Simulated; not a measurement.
# Timings for CuS2: PBE and r²SCAN

The system is a crystal of composition CuS2. A run at the r²SCAN level (3 atoms, 12×12×8 k mesh) took 46 s, on 2 threads of an Arm Neoverse V2.

Cell: 3 atoms, space group P-3m1, edges of 3.510, 3.510 and 4.372 Å, angles of 90°, 90° and 120°, 15.54 Å³ per atom. Single points with forces and stress, run with an electronic-structure code. Settings: a 12×12×8 k mesh. Hardware for each run: 2 threads of an Arm Neoverse V2.
- PBE (plane waves to 420 eV with PAW; no spin polarisation): 3.1 s; no gap, pressure 0.0 GPa, largest force 0.002 eV/Å
- r²SCAN (plane waves to 500 eV with PAW; spin-polarised; also populations and fields on a grid): 46 s; no gap, pressure −1.8 GPa, largest force 0.138 eV/Å

No cost ratio is given, since the runs differ in settings.

Starting cell: 3 atoms, space group P-3m1, edges of 3.475, 3.475 and 4.386 Å, angles of 90°, 90° and 120°, 15.29 Å³ per atom. Relaxation of cell and atoms, run with an electronic-structure code. Settings: plane waves to 500 eV with PAW; a 12×12×10 k mesh; no spin polarisation. r²SCAN took 57 s on 1 thread of an Intel Xeon at 2.7 GHz. Result: relaxed volume 15.35 Å³/atom, no gap.

The r²SCAN (single point) run was launched with `dft run input.yaml --threads 2 --pin off --max-ram 2662MiB --backend cpu --events-out ev --progress --plain --runs-dir out`.

Times are wall-clock times, each measured once on a shared host, where other jobs can slow it. The program was a development build of December 2026, and later builds may differ in speed. With spin, its times can include a search for a lower state. Some runs may not have reached the lowest state. The results hold for the settings shown, and need not be converged.
